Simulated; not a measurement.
# NaAlF4: results and run times by method

NaAlF4 has 6 atoms, and is taken here with a charge of +1 and with spin multiplicity 2. A run at the PBE0-D4/def2-TZVP level (193 basis functions) took 12 s, on 4 threads of an Intel Xeon 6975P-C (Granite Rapids). Every run below took under a minute.

Neighbour distances: Na–Al 2.90 Å, Al–F 1.67 to 1.75 Å, Na–F 2.11 Å. Single points, computed with an electronic-structure code. Settings: def2-TZVP (193 functions); unrestricted; no search from other starts. Each one ran with 4 threads of an Intel Xeon 6975P-C (Granite Rapids).

| Method | Energy (hartree) | Wall time | Notes |
| --- | --- | --- | --- |
| PBE-D4 | −803.61723 | 3.0 s | started from an earlier run |
| r²SCAN-D4 | −804.02762 | 6.0 s | started from an earlier run |
| PBE0-D4 | −803.62026 | 12 s |  |

No ratio to PBE-D4 is drawn for r²SCAN-D4 or PBE0-D4, because of different settings or a start from an earlier run.

The PBE0-D4 run was launched with `dft run in.yaml --threads 4 --pin off --events-out ev --progress --plain --max-ram 8704MiB`.

Each time is the wall time of a single run on a shared host, where other jobs can slow it. The program was a development build of December 2026, and later builds may differ in speed. The results hold for the settings shown, and need not be converged.
